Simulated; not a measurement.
# C3H6I2 at 8 levels of theory: results, times and hardware

C3H6I2 has 11 atoms, and is taken here with a charge of +1 and with spin multiplicity 2. A run at the CCSD(T)/def2-TZVPP level (277 basis functions) took 49 s, on one NVIDIA H100 GPU and 2 threads of an AMD EPYC 7R13 (Zen 3).

Neighbour distances: C–I 2.16 to 2.18 Å, C–C 1.50 to 1.51 Å, C–H 1.09 Å. Single points, run with an electronic-structure code. Settings: unrestricted; core potential. Each run used one NVIDIA H100 GPU and 2 threads of an AMD EPYC 7R13 (Zen 3).

| Method | Basis | Energy (hartree) | Correlation energy (hartree) | Wall time | Notes |
| --- | --- | --- | --- | --- | --- |
| PBE-D4 | def2-TZVPP (277 functions) | −712.89748 | – | 28 s |  |
| r²SCAN-D4 | def2-TZVPP (277 functions) | −713.23063 | – | 28 s |  |
| B3LYP-D4 | def2-TZVPP (277 functions) | −713.27683 | – | 28 s |  |
| PBE0-D4 | def2-TZVPP (277 functions) | −712.95211 | – | 25 s |  |
| ωB97M-V | def2-TZVPP (277 functions) | −712.94603 | – | 20 s |  |
| B2PLYP | def2-TZVPP (277 functions) | −712.60526 | – | 14 s | 11 frozen orbitals |
| MP2 | def2-QZVPP (515 functions) | −712.01339 | −1.85840 | 28 s | 11 frozen orbitals |
| CCSD(T) | def2-TZVPP (277 functions) | −711.65331 | −1.50679 | 49 s | 11 frozen orbitals |

No ratio to PBE-D4/def2-TZVPP is drawn for the higher levels, because of different settings or searches for a lower state.

The CCSD(T)/def2-TZVPP run was launched with `dft run in.yaml --threads 2 --pin off --events-out ev --progress --plain --max-ram 32768MiB --backend cuda --devices 0, --max-vram 18GiB`.

Each time is the wall time of a single run on a host shared with other jobs, which makes it rough. Other jobs may have used the GPU too. The program was a development build of December 2026, and later builds may differ in speed. Unless noted, its times include a search for a lower state from other starts. The results hold for the settings shown, and need not be converged.
